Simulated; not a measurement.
# Si3H7O2F: results and run times by method

Si3H7O2F has 13 atoms, and is taken here as neutral and with spin multiplicity 1. A run at the CCSD(T)/def2-TZVPP level (317 basis functions) took 14 s, on one NVIDIA H100 GPU and 4 threads of an AMD EPYC 7R13 (Zen 3). Every run below took under a minute.

Neighbour distances: Si–F 1.59 Å, Si–O 1.61 to 1.64 Å, Si–H 1.47 to 1.49 Å. The geometry need not be a minimum. Single points, computed with an electronic-structure code. Hardware for each run: one NVIDIA H100 GPU and 4 threads of an AMD EPYC 7R13 (Zen 3).

| Method | Basis | Energy (hartree) | Correlation energy (hartree) | HOMO–LUMO gap (eV) | Wall time | Notes |
| --- | --- | --- | --- | --- | --- | --- |
| LDA | def2-TZVPP (317 functions) | −1118.13093 | – | – | 4.4 s |  |
| PBE-D4 | def2-TZVPP (317 functions) | −1122.65462 | – | – | 3.6 s |  |
| B97M-V | def2-TZVPP (317 functions) | −1123.07190 | – | – | 4.8 s |  |
| r²SCAN-D4 | def2-TZVPP (317 functions) | −1123.18403 | – | – | 4.2 s |  |
| B3LYP-D4 | def2-TZVPP (317 functions) | −1123.46515 | – | – | 4.5 s |  |
| PBE0-D4 | def2-TZVPP (317 functions) | −1122.75055 | – | 8.90 | 6.5 s |  |
| ωB97M-V | def2-TZVPP (317 functions) | −1123.23789 | – | – | 20 s |  |
| B2PLYP | def2-TZVPP (317 functions) | −1122.87059 | – | – | 12 s | 18 frozen orbitals |
| MP2 | def2-QZVPP (591 functions) | −1121.68422 | −1.16902 | – | 10 s | 18 frozen orbitals |
| RPA@PBE | def2-TZVPP (317 functions) | −1122.16367 | −1.78001 | – | 10 s | 18 frozen orbitals |
| CCSD(T) | def2-TZVPP (317 functions) | −1121.63753 | −1.16425 | – | 14 s | 18 frozen orbitals |

No ratio to PBE-D4/def2-TZVPP is drawn for the higher levels, because of different settings or a GPU on a shared host.

The CCSD(T)/def2-TZVPP run was launched with `dft run in.yaml --threads 4 --pin off --events-out ev --progress --plain --max-ram 66560MiB --backend cuda --devices 0, --max-vram 37GiB`.

Each time is the wall time of a single run on a shared host, where other jobs can slow it. Other jobs may have used the GPU too. The times of the program are those of a development build of December 2026. Unless noted, its times include a search for a lower state from other starts. Results belong to these settings; their convergence is not shown here.
